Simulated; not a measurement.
Na6H6 at 3 levels of theory: results, times and hardware

Na6H6 has 12 atoms, and is taken here as neutral and with spin multiplicity 3, which need not be its ground state. A run at the PBE0-D4/def2-TZVP level (228 basis functions) took 71 s, on 4 threads of an Arm Neoverse N1. Every run below took under five minutes.

Neighbour distances: Na–Na 3.10 to 3.66 Å, Na–H 2.15 to 2.33 Å. Single points, computed with an electronic-structure code. Settings: def2-TZVP (228 functions); unrestricted; no search from other starts. Each run used 4 threads of an Arm Neoverse N1.

Method     Energy (hartree)  Wall time  Notes
PBE-D4     −976.53157        50 s       started from an earlier run
r²SCAN-D4  −977.05347        3.6 min    started from an earlier run
PBE0-D4    −976.60807        71 s

No ratio to PBE-D4 is drawn for r²SCAN-D4 or PBE0-D4, because of different settings or a start from an earlier run.

The PBE0-D4 run was launched with:
    dft run in.yaml --threads 4 --pin off --events-out ev --progress --plain --max-ram 8704MiB

Each time is the wall time of a single run on a host shared with other jobs, which makes it rough. The program was a development build of December 2026, and later builds may differ in speed. Results belong to these settings; their convergence is not shown here.
